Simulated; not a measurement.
# C2H5BClGa: results and run times by method

C2H5BClGa has 10 atoms, and is taken here as neutral and with spin multiplicity 1. A run at the r²SCAN-D4/def2-SVP level (117 basis functions) finished in 2.8 s, on 2 threads of an Arm Neoverse V1.

Neighbour distances include: Ga–Cl 2.43 Å, Ga–C 2.27 Å, C–Cl 1.83 Å, B–C 1.49 to 1.59 Å. Single points, run with an electronic-structure code. Each one ran with 2 threads of an Arm Neoverse V1.
- r²SCAN-D4 (def2-SVP, 117 functions; no search from other starts): 2.8 s; energy −2488.54516 hartree
- HF (STO-3G, 47 functions): 1.8 s; energy −2457.49705 hartree

No ratio is drawn from the two times, since the runs differ in settings.

The r²SCAN-D4/def2-SVP run was launched with `dft run input.yaml --threads 2 --pin off --max-ram 4350MiB --events-out events.jsonl --progress --plain --runs-dir runs`.

Each time is the wall time of a single run on a host shared with other jobs, which makes it rough. The times of the program are those of a development build of December 2026. Unless noted, its times include a search for a lower state from other starts. The results hold for the settings shown, and need not be converged.
